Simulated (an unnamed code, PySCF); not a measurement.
C6H6FN at 9 levels of theory: results, times and hardware

C6H6FN (SMILES Nc1ccccc1F) has 14 atoms, and is taken here as neutral and with spin multiplicity 1.

Neighbour distances include: C–F 1.35 Å, C–N 1.38 Å, C–C 1.37 to 1.39 Å, N–H 1.01 Å. Single points, run with the unnamed code. Settings: def2-TZVPP. Each run used 8 threads of an Intel Xeon at 2.5 GHz (Skylake/Cascade Lake).

Method     Energy (hartree)  Wall time  Notes
LDA        −383.79728        4.3 s
PBE-D4     −386.55480        6.7 s
r²SCAN-D4  −386.79759        9.7 s
B3LYP-D4   −387.02504        8.1 s
PBE0-D4    −386.57465        7.8 s
ωB97M-V    −386.86257        18 s
B2PLYP     −386.69687        19 s       8 frozen orbitals

With matching settings and hardware, r²SCAN-D4 took about 1.4 times as long as PBE-D4, ωB97M-V about 2.7 times and B2PLYP about 2.8 times.

Neighbour distances include: C–F 1.35 Å, C–N 1.38 Å, C–C 1.37 to 1.39 Å, N–H 1.01 Å. NMR calculations, computed with PySCF 2.14.0 (with in-house routines). Settings: pcSseg-2 (372 functions); density fitting. Each one ran with 1 thread of an Arm Neoverse V1.

Method   Mean C shielding (ppm)  Mean H shielding (ppm)  HOMO–LUMO gap (eV)
KT3      58.3                    25.95                   4.10
ωB97X-D  48.6                    25.74                   9.38

At the same numerical settings on the same kind of machine, ωB97X-D took about as long as KT3.

The B2PLYP/def2-TZVPP run was launched with:
    dft run input.yaml --threads 8 --pin off --max-ram 22528MiB --backend cpu --events-out ev --progress --plain --runs-dir out

Each time is the wall time of a single run on a host shared with other jobs, which makes it rough. The unnamed code was a development build of December 2026, and later builds may differ in speed. Unless noted, its times include a search for a lower state from other starts. The results hold for the settings shown, and need not be converged.
